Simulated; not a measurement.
# Timings for C5H8BF: HF and r²SCAN

C5H8BF (SMILES BC12CC1CC2F) has 15 atoms, and is taken here as neutral and with spin multiplicity 1. A run at the r²SCAN-D4/def2-SVP level (138 basis functions) took 1.9 s, on 4 threads of an Arm Neoverse V1. Every run below took under ten seconds.

Neighbour distances include: C–F 1.37 Å, C–C 1.47 to 1.55 Å, B–C 1.52 Å, C–H 1.08 to 1.10 Å. Single points, run with an electronic-structure code. Each run used 4 threads of an Arm Neoverse V1.
- r²SCAN-D4 (def2-SVP, 138 functions; no search from other starts): 1.9 s; energy −319.53922 hartree
- HF (STO-3G, 43 functions): 0.18 s; energy −314.03566 hartree

No ratio is drawn from the two times, since the runs differ in settings.

The r²SCAN-D4/def2-SVP run was launched with `dft run input.yaml --threads 4 --pin off --max-ram 7830MiB --events-out events.jsonl --progress --plain --runs-dir runs`.

Times are wall-clock times, each measured once on a shared host, where other jobs can slow it. The program was a development build of December 2026, and later builds may differ in speed. Unless noted, its times include a search for a lower state from other starts. Results belong to these settings; their convergence is not shown here.
